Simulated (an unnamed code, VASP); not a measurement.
# Timings for UO2F2: PBE, PBE0 and more

The system is a crystal of composition UO2F2. A run at the PBE0-D4 level (5 atoms, 4×4×4 k mesh) took 70 min in VASP, with 4 MPI ranks on an AMD EPYC 7R13 (Zen 3).

Starting cell: 5 atoms, space group C2/m, edges of 5.741, 5.741 and 5.348 Å, angles of 109.5°, 109.5° and 34.3°, 18.62 Å³ per atom. Relaxations at fixed volume, run with the unnamed code. Settings: a 6×6×4 k mesh; no spin polarisation. Each run used 8 threads of an Arm Neoverse V2.

| Method | Basis | Gap (eV) |
| --- | --- | --- |
| BLYP-D3(BJ) | PAW, 420 eV | 2.36 |
| r²SCAN-D3(BJ)-ATM | PAW, 500 eV | 2.74 |

Another cell: 5 atoms, space group C2/m, edges of 5.700, 5.700 and 5.368 Å, angles of 107.6°, 107.6° and 34.6°, 18.77 Å³ per atom. Single points with forces and stress, computed with VASP 6.6.1. Settings: no spin polarisation.

| Method | Basis | k mesh | Gap (eV) | Pressure (GPa) | Largest force (eV/Å) | Wall time | Hardware | Notes |
| --- | --- | --- | --- | --- | --- | --- | --- | --- |
| PBE | PAW (F, O, U), 600 eV | 9×9×6 | 2.50 | −0.1 | 0.056 | 11 min | 1 MPI rank, Intel Xeon Platinum 8375C (Ice Lake) |  |
| PBE0-D4 | PAW (F, O, U), 520 eV | 4×4×4 | 5.05 | −6.1 | 0.672 | 70 min | 4 MPI ranks, AMD EPYC 7R13 (Zen 3) | also fields on a grid |

No cost ratio is given, since the runs differ in hardware and settings. The time of PBE0-D4 includes a first step with PBE, which took 32 s. A busy host probably lengthened the runs of PBE and PBE0-D4.

Each step of the PBE0-D4 run was launched with `mpirun -np 4 vasp_std > vasp.out`.

Each time is the wall time of a single run on a shared host, where other jobs can slow it. The unnamed code was a development build of December 2026. Gaps are read on the k mesh, which can miss the band edges. Results belong to these settings; their convergence is not shown here.
